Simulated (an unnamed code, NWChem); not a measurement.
The cost of calculations on CH6AlO

CH6AlO has 9 atoms, and is taken here with a charge of −1 and with spin multiplicity 1. A run at the CCSD(T)/def2-TZVPPD level (227 basis functions) needed 3.5 min in the unnamed code, on 4 threads of an Arm Neoverse V1, building on an earlier run.

Neighbour distances: Al–O 1.78 Å, C–O 1.38 Å, Al–H 1.63 to 1.65 Å, C–H 1.10 to 1.11 Å. Single points, computed with the unnamed code. Settings: no search from other starts; started from an earlier run. Each run used 4 threads of an Arm Neoverse V1.

Method     Basis                        Energy (hartree)  Correlation energy (hartree)  HOMO–LUMO gap (eV)  Wall time  Notes
LDA        def2-TZVPD (174 functions)   −357.47546        –                             4.12                0.80 s
revPBE-D4  def2-TZVPD (174 functions)   −359.41147        –                             3.96                1.3 s
B97M-V     def2-TZVPD (174 functions)   −359.41816        –                             4.55                5.5 s
r²SCAN-D4  def2-TZVPD (174 functions)   −359.39495        –                             5.07                2.6 s
B3LYP-D4   def2-TZVPD (174 functions)   −359.53325        –                             5.46                1.9 s
PBE0-D4    def2-TZVPD (174 functions)   −359.23859        –                             5.86                1.6 s
ωB97M-V    def2-TZVPD (174 functions)   −359.40905        –                             8.60                5.5 s
B2PLYP     def2-TZVPD (174 functions)   −359.27399        –                             –                   3.0 s      7 frozen orbitals
MP2        def2-TZVPD (174 functions)   −358.76169        −0.52107                      –                   1.3 s      7 frozen orbitals
RPA@PBE    def2-TZVPD (174 functions)   −359.09386        −0.89375                      –                   2.9 s      7 frozen orbitals
CCSD(T)    def2-TZVPPD (227 functions)  −358.83529        −0.59331                      –                   3.5 min    7 frozen orbitals

No ratio to LDA/def2-TZVPD is drawn for the higher levels, because of different settings or a start from an earlier run.

Another geometry was used too. Neighbour distances: Al–O 1.70 Å, C–O 1.37 Å, Al–H 1.62 Å, C–H 1.10 Å. Single points with forces, computed with NWChem 7.3.0. Each run used 1 thread of an Intel Xeon 6975P-C (Granite Rapids).

Method  Basis                      Energy (hartree)  HOMO–LUMO gap (eV)
PBE     def2-SVPD (115 functions)  −358.97347        –
r²SCAN  def2-SVP (76 functions)    −359.15233        6.14
HF      def2-SVP (76 functions)    −358.00649        13.35
PBE0    def2-SVP (76 functions)    −358.99503        7.31

The CCSD(T)/def2-TZVPPD run was launched with:
    dft run in.yaml --threads 4 --pin off --events-out ev --progress --plain --max-ram 3916MiB

Each time is the wall time of a single run on a shared host, where other jobs can slow it. The times of the unnamed code are those of a development build of December 2026. Results belong to these settings; their convergence is not shown here.
